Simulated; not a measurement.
# What PBE and RPA@PBE cost for Ge4SiH12

Ge4SiH12 has 17 atoms, and is taken here as neutral and with spin multiplicity 1. A run at the RPA@PBE/def2-TZVP level (301 basis functions) needed 15 s, on 4 threads of an Arm Neoverse V2, building on an earlier run. Every run below took under a minute.

Neighbour distances: Ge–Ge 2.44 Å, Ge–Si 2.40 Å, Ge–H 1.55 to 1.56 Å, Si–H 1.51 Å. Single points, computed with an electronic-structure code. Settings: no search from other starts. Each run used 4 threads of an Arm Neoverse V2.

| Method | Basis | Energy (hartree) | Correlation energy (hartree) | HOMO–LUMO gap (eV) | Dipole (D) | Wall time | Notes |
| --- | --- | --- | --- | --- | --- | --- | --- |
| PBE-D4 | def2-TZVP (301 functions) | −8603.32230 | – | 5.53 | 0.15 | 7.0 s | started from an earlier run; also forces |
| r²SCAN-D4 | def2-TZVP (301 functions) | −8604.68248 | – | 6.02 | – | 11 s | started from an earlier run |
| HF | STO-3G (93 functions) | −8499.72120 | – | 17.38 | – | 0.70 s |  |
| PBE0-D4 | def2-TZVP (301 functions) | −8603.58235 | – | 7.32 | – | 16 s | started from an earlier run |
| ωB97M-V | def2-TZVP (301 functions) | −8604.21133 | – | 10.90 | – | 31 s | started from an earlier run |
| ωB97X-V | def2-TZVP (301 functions) | −8603.94185 | – | 11.38 | – | 26 s | started from an earlier run |
| MP2 | def2-TZVP (301 functions) | −8598.54997 | −1.14433 | – | – | 13 s | 41 frozen orbitals; started from an earlier run |
| RPA@PBE | def2-TZVP (301 functions) | −8599.18420 | −1.90787 | – | – | 15 s | 41 frozen orbitals; started from an earlier run |

No ratio to PBE-D4/def2-TZVP is drawn for the higher levels, since the runs differ in settings.

The RPA@PBE/def2-TZVP run was launched with `dft run in.yaml --threads 4 --pin off --events-out ev --progress --plain --max-ram 4787MiB`.

Times are wall-clock times, each measured once on a shared host, where other jobs can slow it. The times of the program are those of a development build of December 2026. Results belong to these settings; their convergence is not shown here.
